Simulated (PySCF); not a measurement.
# C9H8 at 2 levels of theory: results, times and hardware

C9H8 (SMILES C#CC1=CC=CCC=C1) has 17 atoms, and is taken here as neutral and with spin multiplicity 1. An NMR calculation at the B3LYP/pcSseg-1 level (193 basis functions) finished in 34 s in PySCF, on 1 thread of an Arm Neoverse V2.

Neighbour distances: C–C 1.20 to 1.50 Å, C–H 1.05 to 1.09 Å. NMR calculations with field gradients, run with PySCF 2.14.0 (with in-house routines). Settings: pcSseg-1 (193 functions); density fitting. Each run used 1 thread of an Arm Neoverse V2.
- B3LYP (also a triplet excitation): 34 s; mean C shielding 70.3 ppm, mean H shielding 27.03 ppm, HOMO–LUMO gap 4.71 eV
- PBE0: 29 s; mean C shielding 75.4 ppm, mean H shielding 26.84 ppm, HOMO–LUMO gap 5.08 eV

No cost ratio is given, since the runs differ in settings.

Times are wall-clock times, each measured once on a shared host, where other jobs can slow it. The results hold for the settings shown, and need not be converged.
